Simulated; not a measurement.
# C4H7NS: results and run times by method

C4H7NS (SMILES CC(C=S)=CN) has 13 atoms, and is taken here as neutral and with spin multiplicity 1. A run at the CCSD(T)/def2-TZVPP level (295 basis functions) needed 22 min, on 4 threads of an Arm Neoverse V1.

Neighbour distances include: C–S 1.63 Å, C–N 1.35 Å, C–C 1.37 to 1.50 Å, N–H 1.00 Å. Single points, computed with an electronic-structure code. Hardware for each run: 4 threads of an Arm Neoverse V1.

| Method | Basis | Energy (hartree) | Correlation energy (hartree) | HOMO–LUMO gap (eV) | Dipole (D) | Wall time | Notes |
| --- | --- | --- | --- | --- | --- | --- | --- |
| PBE-D4 | def2-TZVPP (295 functions) | −609.22141 | – | 1.87 | 6.10 | 4.2 s | also forces |
| r²SCAN-D4 | def2-TZVPP (295 functions) | −609.50441 | – | 2.15 | 6.29 | 7.5 s | also forces |
| B3LYP-D4 | def2-TZVPP (295 functions) | −609.69483 | – | 3.46 | 6.09 | 8.0 s | also forces |
| PBE0-D4 | def2-TZVPP (295 functions) | −609.26773 | – | 3.86 | – | 4.7 s |  |
| ωB97X-V | def2-TZVPP (295 functions) | −609.52106 | – | 8.15 | – | 11 s |  |
| B2PLYP | def2-TZVPP (295 functions) | −609.33764 | – | – | – | 10 s | 10 frozen orbitals |
| MP2 | def2-QZVPP (565 functions) | −608.71758 | −1.11119 | – | – | 50 s | 10 frozen orbitals |
| CCSD(T) | def2-TZVPP (295 functions) | −608.72120 | −1.13566 | – | – | 22 min | 10 frozen orbitals |

On like hardware and at like settings, r²SCAN-D4/def2-TZVPP took about 1.8 times as long as PBE-D4/def2-TZVPP, and B3LYP-D4/def2-TZVPP about 1.9 times. No ratio to PBE-D4/def2-TZVPP is drawn for the other higher levels, since the runs differ in settings.

The CCSD(T)/def2-TZVPP run was launched with `dft run in.yaml --threads 4 --pin off --events-out ev --progress --plain --max-ram 10444MiB`.

Times are wall-clock times, each measured once on a shared host, where other jobs can slow it. The times of the program are those of a development build of December 2026. Unless noted, its times include a search for a lower state from other starts. The results hold for the settings shown, and need not be converged.
